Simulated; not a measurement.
How long does CCSD(T) take for CH2LiSe?

CH2LiSe has 5 atoms, and is taken here as neutral and with spin multiplicity 2. A run at the CCSD(T)/def2-TZVPP level (126 basis functions) finished in 76 s, on 2 threads of an Arm Neoverse V2.

Neighbour distances: C–Se 1.71 Å, Li–C 1.89 Å, Li–H 1.96 Å, H–H 0.76 Å. Single points, computed with an electronic-structure code. Settings: def2-TZVPP (126 functions); unrestricted. Each run used 2 threads of an Arm Neoverse V2.

Method     Energy (hartree)  Correlation energy (hartree)  Wall time  Notes
PBE-D4     −2447.85764       –                             10 s
r²SCAN-D4  −2448.25066       –                             28 s
B3LYP-D4   −2448.34539       –                             13 s
PBE0-D4    −2447.93453       –                             11 s
ωB97M-V    −2448.12214       –                             34 s
CCSD(T)    −2446.75268       −0.51123                      76 s       10 frozen orbitals

No ratio to PBE-D4 is drawn for the higher levels, because of different settings or searches for a lower state. ⟨S²⟩ of the unrestricted determinant reaches 1.04, against 0.75 for a pure spin state.

The CCSD(T) run was launched with:
    dft run in.yaml --threads 2 --pin off --events-out ev --progress --plain --max-ram 4352MiB

Each time is the wall time of a single run on a shared host, where other jobs can slow it. The program was a development build of December 2026, and later builds may differ in speed. Unless noted, its times include a search for a lower state from other starts. Results belong to these settings; their convergence is not shown here.
